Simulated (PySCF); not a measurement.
# The cost of calculations on HfH5O4

HfH5O4 has 10 atoms, and is taken here with a charge of +1 and with spin multiplicity 1. A run at the TPSSh level (113 basis functions) finished in 8.5 s in PySCF, on 2 threads of an Arm Neoverse V2, building on an earlier run.

Neighbour distances: Hf–O 1.89 to 2.22 Å, O–H 0.96 to 0.97 Å. Single points with forces, run with PySCF 2.14.0. Settings: Hf def2-SVP with ECP60, O def2-SVP, H def2-SVP (113 functions); density fitting; started from an earlier run. Each run used 2 threads of an Arm Neoverse V2.
- BLYP: 5.7 s; energy −351.61989 hartree, HOMO–LUMO gap 5.33 eV
- TPSSh: 8.5 s; energy −351.67482 hartree, HOMO–LUMO gap 6.83 eV

No cost ratio is given, because of a start from an earlier run.

The TPSSh run was launched with `OMP_NUM_THREADS=2 python run.py`.

Times are wall-clock times, each measured once on a shared host, where other jobs can slow it. Results belong to these settings; their convergence is not shown here.
